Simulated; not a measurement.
What PBE and CCSD(T) cost for CuO

CuO has 2 atoms, and is taken here with a charge of +1 and with spin multiplicity 5, which need not be its ground state. A run at the CCSD(T)/def2-QZVPP level (157 basis functions) took 23 s, on one NVIDIA H100 GPU and 2 threads of an AMD EPYC 7R13 (Zen 3). Every run below took under five minutes.

Neighbour distances: Cu–O 1.81 Å. Single points, run with an electronic-structure code.

Method          Basis                       Energy (hartree)  Correlation energy (hartree)  Wall time  Hardware                                            Notes
BLYP            def2-QZVPP (157 functions)  −1715.36279       –                             8.0 s      1 × NVIDIA H100 + 2 threads, AMD EPYC 7R13 (Zen 3)  unrestricted
PBE             def2-QZVPP (157 functions)  −1714.94382       –                             20 s       1 × NVIDIA H100 + 2 threads, AMD EPYC 7R13 (Zen 3)  unrestricted
B97M-V          def2-QZVPP (157 functions)  −1714.89934       –                             9.0 s      1 × NVIDIA H100 + 2 threads, AMD EPYC 7R13 (Zen 3)  unrestricted
r²SCAN          def2-QZVPP (157 functions)  −1715.22040       –                             11 s       1 × NVIDIA H100 + 2 threads, AMD EPYC 7R13 (Zen 3)  unrestricted
HF              def2-QZVPP (157 functions)  −1713.49538       –                             24 s       1 thread, AMD EPYC 7R13 (Zen 3)                     unrestricted
B3LYP           def2-QZVPP (157 functions)  −1715.30780       –                             8.0 s      1 × NVIDIA H100 + 2 threads, AMD EPYC 7R13 (Zen 3)  unrestricted
PBE0            def2-QZVPP (157 functions)  −1714.94134       –                             7.5 s      1 × NVIDIA H100 + 2 threads, AMD EPYC 7R13 (Zen 3)  unrestricted
ωB97M-V         def2-QZVPP (157 functions)  −1715.14476       –                             12 s       1 × NVIDIA H100 + 2 threads, AMD EPYC 7R13 (Zen 3)  unrestricted
B2PLYP          def2-QZVPP (157 functions)  −1714.93665       –                             10 s       1 × NVIDIA H100 + 2 threads, AMD EPYC 7R13 (Zen 3)  10 frozen orbitals; unrestricted
RPA@PBE         def2-SVP (45 functions)     −1713.57249       −0.65654                      15 s       1 thread, Arm Neoverse N1                           10 frozen orbitals; unrestricted
SC-NEVPT2(8,6)  def2-SVP (45 functions)     −1713.39914       –                             8.5 s      1 thread, Arm Neoverse N1                           frozen core; restricted open-shell; density fitting
CCSD(T)         def2-QZVPP (157 functions)  −1714.05251       −0.55712                      23 s       1 × NVIDIA H100 + 2 threads, AMD EPYC 7R13 (Zen 3)  10 frozen orbitals; unrestricted
CCSDT(Q)        def2-SVP (45 functions)     −1713.43139       −0.32098                      1.8 min    1 thread, Arm Neoverse N1                           10 frozen orbitals; unrestricted

No ratio to PBE/def2-QZVPP is drawn for the higher levels, because of different hardware or settings or searches for a lower state. A busy host probably lengthened several of these runs.

The CCSD(T)/def2-QZVPP run was launched with:
    dft run in.yaml --threads 2 --pin off --events-out ev --progress --plain --max-ram 24576MiB --backend cuda --devices 0, --max-vram 18GiB

Times are wall-clock times, each measured once on a shared host, where other jobs can slow it. Other jobs may have used the GPU too. The program was a development build of December 2026, and later builds may differ in speed. Unless noted, its times include a search for a lower state from other starts. Results belong to these settings; their convergence is not shown here.
